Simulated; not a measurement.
Timings for C2H5In: HF and r²SCAN

C2H5In has 8 atoms, and is taken here as neutral and with spin multiplicity 1. A run at the r²SCAN-D4/def2-SVP level (79 basis functions) finished in 5.1 s, on 1 thread of an AMD EPYC (Zen 3). Every run below took under ten seconds.

Neighbour distances: In–C 2.41 Å, C–C 1.42 Å, C–H 1.09 to 1.18 Å. No bond of normal length joins C2H4In and H, which come within 1.49 Å. Single points, computed with an electronic-structure code. Each run used 1 thread of an AMD EPYC (Zen 3).

Method     Basis                    Energy (hartree)  Wall time  Notes
r²SCAN-D4  def2-SVP (79 functions)  −269.15503        5.1 s      no search from other starts; core potential
HF         STO-3G (42 functions)    −5760.30216       2.0 s

No ratio is drawn from the two times, since the runs differ in settings.

The r²SCAN-D4/def2-SVP run was launched with:
    dft run input.yaml --threads 1 --pin off --max-ram 2610MiB --events-out events.jsonl --progress --plain --runs-dir runs

Times are wall-clock times, each measured once on a shared host, where other jobs can slow it. The program was a development build of December 2026, and later builds may differ in speed. Unless noted, its times include a search for a lower state from other starts. The results hold for the settings shown, and need not be converged.
